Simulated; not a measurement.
# The cost of calculations on C3H8Sn

C3H8Sn has 12 atoms, and is taken here with a charge of −1 and with spin multiplicity 2. A run at the ωB97X/STO-3G level (50 basis functions) took 0.75 s, on 4 threads of an Intel Xeon Platinum 8581C (Emerald Rapids). Every run below took under ten seconds.

Neighbour distances: Sn–C 2.13 to 2.14 Å, C–C 1.33 Å, Sn–H 1.71 Å, C–H 1.09 Å. Single points, run with an electronic-structure code. Settings: restricted open-shell. Each one ran with 4 threads of an Intel Xeon Platinum 8581C (Emerald Rapids).

| Method | Basis | Energy (hartree) | Wall time | Notes |
| --- | --- | --- | --- | --- |
| r²SCAN-D3(BJ)-ATM | def2-SVP (108 functions) | −333.21295 | 9.0 s | core potential |
| ωB97X | STO-3G (50 functions) | −6187.25773 | 0.75 s | no search from other starts; scalar-relativistic |

No ratio is drawn from the two times, since the runs differ in settings.

The ωB97X/STO-3G run was launched with `dft run in.yaml --threads 4 --pin off --events-out ev --progress --plain --max-ram 10444MiB`.

Each time is the wall time of a single run on a host shared with other jobs, which makes it rough. The program was a development build of December 2026, and later builds may differ in speed. Unless noted, its times include a search for a lower state from other starts. The results hold for the settings shown, and need not be converged.
